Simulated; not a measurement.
# C5H11OP: results and run times by method

C5H11OP (SMILES C=C(C)P(C)(C)=O) has 18 atoms, and is taken here as neutral and with spin multiplicity 1. A run at the CCSD(T)/def2-SVP level (157 basis functions) finished in 50 s, on 4 threads of an Arm Neoverse V1.

Neighbour distances: P–O 1.50 Å, C–P 1.83 Å, C–C 1.34 to 1.51 Å, C–H 1.09 to 1.10 Å. Single points, run with an electronic-structure code. Each one ran with 4 threads of an Arm Neoverse V1.
- MP2 (def2-TZVPP, 382 functions; 11 frozen orbitals): 14 s; energy −612.74528 hartree, correlation energy −1.25095 hartree
- CCSD(T) (def2-SVP, 157 functions; 11 frozen orbitals): 50 s; energy −612.16182 hartree, correlation energy −1.11822 hartree

No cost ratio is given, since the runs differ in settings.

Another geometry was used too. Neighbour distances: P–O 1.47 Å, C–P 1.83 to 1.84 Å, C–C 1.32 to 1.49 Å, C–H 1.08 to 1.09 Å. Single point, run with an electronic-structure code. Settings: def2-SVP (157 functions); no search from other starts. r²SCAN-D4 took 2.6 s on 4 threads of an Arm Neoverse V1. Result: energy −613.24644 hartree.

The CCSD(T)/def2-SVP run was launched with `dft run input.yaml --threads 4 --pin off --max-ram 7830MiB --events-out events.jsonl --progress --plain --runs-dir runs`.

Times are wall-clock times, each measured once on a host shared with other jobs, which makes it rough. The times of the program are those of a development build of December 2026. Unless noted, its times include a search for a lower state from other starts. Results belong to these settings; their convergence is not shown here.
